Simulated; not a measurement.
# Timings for WTe2: PBE, HSE06 and more

The system is a crystal of composition WTe2. A run at the HSE06 level (3 atoms, 6×6×2 k mesh) finished in 31 s, on 4 threads of an Arm Neoverse N1. Every run below took under a minute.

Cell: 3 atoms, space group P-3m1, edges of 3.527, 3.527 and 7.232 Å, angles of 90°, 90° and 120°, 25.97 Å³ per atom. Single points with forces and stress, computed with an electronic-structure code. Settings: no spin polarisation.
- PBE (plane waves to 420 eV with PAW; 6×6×4 mesh): 1.7 s on 4 threads of an Arm Neoverse N1; no gap, pressure 2.5 GPa, largest force 0.329 eV/Å
- r²SCAN (plane waves to 500 eV with PAW; 12×12×4 mesh; also bands on a path): 12 s on 2 threads of an Arm Neoverse V1; no gap, pressure 1.2 GPa, largest force 0.023 eV/Å
- HSE06 (plane waves to 420 eV with PAW; 6×6×2 mesh): 31 s on 4 threads of an Arm Neoverse N1; no gap, pressure −1.1 GPa, largest force 0.138 eV/Å

No ratio to PBE is drawn for r²SCAN or HSE06, since the runs differ in hardware or settings.

The HSE06 run was launched with `dft run input.yaml --threads 4 --pin off --max-ram 3686MiB --backend cpu --events-out ev --progress --plain --runs-dir out`.

Times are wall-clock times, each measured once on a shared host, where other jobs can slow it. The program was a development build of December 2026, and later builds may differ in speed. Results belong to these settings; their convergence is not shown here.
